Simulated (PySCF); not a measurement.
# How long does PBE0 take for C6H14OSi2?

C6H14OSi2 (SMILES C=C[SiH](C)O[SiH](C)C=C) has 23 atoms, and is taken here as neutral and with spin multiplicity 1. An NMR calculation at the PBE0/pcSseg-1 level (237 basis functions) finished in 41 s in PySCF, on 1 thread of an Arm Neoverse V2.

Neighbour distances include: Si–O 1.62 to 1.63 Å, Si–C 1.89 to 1.90 Å, C–C 1.32 Å, Si–H 1.47 Å. NMR calculations, run with PySCF 2.14.0 (with in-house routines). Settings: density fitting. Each one ran with 1 thread of an Arm Neoverse V2.
- PBE0 (pcSseg-1, 237 functions): 41 s; mean C shielding 90.3 ppm, mean H shielding 28.09 ppm, HOMO–LUMO gap 7.41 eV
- ωB97X (cc-pVDZ, 204 functions): 49 s; mean C shielding 110.5 ppm, mean H shielding 28.28 ppm, HOMO–LUMO gap 12.06 eV

No ratio is drawn from the two times, since the runs differ in settings.

Times are wall-clock times, each measured once on a shared host, where other jobs can slow it. Results belong to these settings; their convergence is not shown here.
